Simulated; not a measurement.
# C2H7InSi: results and run times by method

C2H7InSi has 11 atoms, and is taken here with a charge of −1 and with spin multiplicity 2. A run at the ωB97X/def2-TZVPP level (252 basis functions) took 3.3 min, on 4 threads of an Arm Neoverse V1.

Neighbour distances include: In–Si 2.76 Å, Si–C 1.90 Å, C–C 1.52 Å, Si–H 1.50 Å. Single point, computed with an electronic-structure code. Settings: def2-TZVPP (252 functions); restricted open-shell; core potential. ωB97X took 3.3 min on 4 threads of an Arm Neoverse V1. Result: energy −560.11695 hartree.

Another geometry was used too. Neighbour distances include: In–Si 3.09 Å, Si–C 2.13 Å, C–C 1.71 Å, Si–H 1.68 Å. The geometry need not be a minimum. Single point with forces, run with an electronic-structure code. Settings: STO-3G (53 functions); restricted open-shell. r²SCAN-D4 took 14 s on 4 threads of an Arm Neoverse V1. Result: energy −6050.25286 hartree.

The ωB97X/def2-TZVPP run was launched with `dft run in.yaml --threads 4 --pin off --events-out ev --progress --plain --max-ram 10444MiB`.

Each time is the wall time of a single run on a shared host, where other jobs can slow it. The program was a development build of December 2026, and later builds may differ in speed. Unless noted, its times include a search for a lower state from other starts. Results belong to these settings; their convergence is not shown here.
